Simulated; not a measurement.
# Pd4S3 at 8 levels of theory: results, times and hardware

Pd4S3 has 7 atoms, and is taken here as neutral and with spin multiplicity 1. A run at the RPA@PBE/def2-TZVP level (271 basis functions) took 11 s, on 4 threads of an Intel Xeon 6975P-C (Granite Rapids), building on an earlier run.

Neighbour distances: Pd–Pd 2.70 to 2.80 Å, Pd–S 2.29 to 2.36 Å, S–S 2.40 Å. Single points, computed with an electronic-structure code. Settings: def2-TZVP (271 functions); no search from other starts; core potential; started from an earlier run. Each one ran with 4 threads of an Intel Xeon 6975P-C (Granite Rapids).

| Method | Energy (hartree) | Correlation energy (hartree) | HOMO–LUMO gap (eV) | Dipole (D) | Wall time | Notes |
| --- | --- | --- | --- | --- | --- | --- |
| LDA | −1701.57771 | – | 0.25 | – | 1.8 s |  |
| PBE-D4 | −1706.08756 | – | 0.29 | 1.32 | 3.8 s | also forces |
| r²SCAN-D4 | −1706.57401 | – | 0.44 | – | 7.5 s |  |
| HSE06-D4 | −1705.96122 | – | 1.22 | – | 7.5 s |  |
| PBE0-D4 | −1705.98415 | – | 1.97 | – | 10 s |  |
| r²SCAN0-D4 | −1706.30697 | – | 2.07 | – | 11 s |  |
| MP2 | −1703.54157 | −2.80305 | – | – | 25 s | 15 frozen orbitals |
| RPA@PBE | −1704.21648 | −3.65739 | – | – | 11 s | 15 frozen orbitals |

No ratio to PBE-D4 is drawn for the higher levels, since the runs differ in settings.

The RPA@PBE run was launched with `dft run in.yaml --threads 4 --pin off --events-out ev --progress --plain --max-ram 4787MiB`.

Times are wall-clock times, each measured once on a host shared with other jobs, which makes it rough. The program was a development build of December 2026, and later builds may differ in speed. Results belong to these settings; their convergence is not shown here.
